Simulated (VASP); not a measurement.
# What PBE and r²SCAN cost for GaSiAs

The system is a slab of composition GaSiAs. A run at the r²SCAN-D3(BJ) level (3 atoms, 9×9×1 k mesh) finished in 9.1 min in VASP, with 1 MPI rank on an Intel Xeon Platinum 8488C (Sapphire Rapids). Every run below took under ten minutes.

Cell: 3 atoms, edges of 4.024, 4.024 and 16.088 Å, angles of 90°, 90° and 120°. Single points with forces, stress and populations, run with VASP 6.6.1. Settings: a 9×9×1 k mesh; spin-polarised.

| Method | Basis | Gap (eV) | Largest force (eV/Å) | Wall time | Hardware | Notes |
| --- | --- | --- | --- | --- | --- | --- |
| PBE-D3(BJ) | PAW (As, Ga_d, Si), 400 eV | none | 1.280 | 6.8 min | 1 MPI rank, Intel Xeon |  |
| r²SCAN-D3(BJ) | PAW (As, Ga_d, Si), 440 eV | none | 1.244 | 9.1 min | 1 MPI rank, Intel Xeon Platinum 8488C (Sapphire Rapids) | also fields on a grid |

No cost ratio is given, since the runs differ in hardware and settings. The forces show that the atoms are well away from equilibrium. The time of r²SCAN-D3(BJ) includes a first step with PBE, which took 3.4 min. A busy host probably lengthened the run of r²SCAN-D3(BJ).

Each step of the r²SCAN-D3(BJ) run was launched with `mpirun -np 1 vasp_std > vasp.out`.

Times are wall-clock times, each measured once on a host shared with other jobs, which makes it rough. Results belong to these settings; their convergence is not shown here.
